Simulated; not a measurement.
# The cost of calculations on CH3B2

CH3B2 (SMILES [BH+]B=C) has 6 atoms, and is taken here with a charge of +1 and with spin multiplicity 3, which need not be its ground state. A run at the CCSD(T)/def2-TZVPP level (135 basis functions) took 57 s, on 1 thread of an Intel Xeon at 2.5 GHz (Skylake/Cascade Lake). Every run below took under a minute.

Neighbour distances: B–C 1.48 Å, B–B 1.58 Å, C–H 1.09 Å, B–H 1.17 Å. Single point, run with an electronic-structure code. Settings: def2-TZVPP (135 functions); unrestricted. CCSD(T) (3 frozen orbitals) took 57 s on 1 thread of an Intel Xeon at 2.5 GHz (Skylake/Cascade Lake). Result: energy −88.93372 hartree, correlation energy −0.31674 hartree.

Another geometry was used too. Neighbour distances: B–C 1.40 Å, B–B 1.54 Å, C–H 1.09 Å, B–H 1.15 Å. Single point, run with an electronic-structure code. Settings: def2-SVP (57 functions); unrestricted; no search from other starts. r²SCAN-D4 took 2.5 s on 1 thread of an Intel Xeon at 2.5 GHz (Skylake/Cascade Lake). Result: energy −89.00343 hartree.

The CCSD(T)/def2-TZVPP run was launched with `dft run input.yaml --threads 1 --pin off --max-ram 2610MiB --events-out events.jsonl --progress --plain --runs-dir runs`.

Each time is the wall time of a single run on a shared host, where other jobs can slow it. The program was a development build of December 2026, and later builds may differ in speed. Unless noted, its times include a search for a lower state from other starts. The results hold for the settings shown, and need not be converged.
